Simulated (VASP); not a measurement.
# What PBE and PBE0 cost for InBr2F

The system is InBr2F in a periodic box. A run at the PBE0-D3(BJ) level (4 atoms, 1×1×1 k mesh) needed 13 min in VASP, with 1 MPI rank on an Intel Xeon 6975P-C (Granite Rapids).

Cell: 4 atoms, edges of 12.000, 13.000 and 13.000 Å, angles of 90°. Single points with forces and stress, run with VASP 6.6.1. Settings: plane waves to 520 eV with PAW (Br, F, In_d); a 1×1×1 k mesh; no spin polarisation. Each one ran with 1 MPI rank on an Intel Xeon 6975P-C (Granite Rapids).

| Method | Gap (eV) | Largest force (eV/Å) | Wall time |
| --- | --- | --- | --- |
| PBE | 3.75 | 0.749 | 2.2 min |
| PBE0-D3(BJ) | 5.87 | 0.220 | 13 min |

No cost ratio is given, since the runs differ in settings. From PBE to PBE0-D3(BJ) the gap goes from 3.75 to 5.87 eV. The time of PBE0-D3(BJ) includes a first step with PBE, which took 2.5 min.

Each step of the PBE0-D3(BJ) run was launched with `mpirun -np 1 vasp_gam > vasp.out`.

Each time is the wall time of a single run on a shared host, where other jobs can slow it. Gaps lie between the cell's highest filled and lowest empty level on the k mesh. The results hold for the settings shown, and need not be converged.
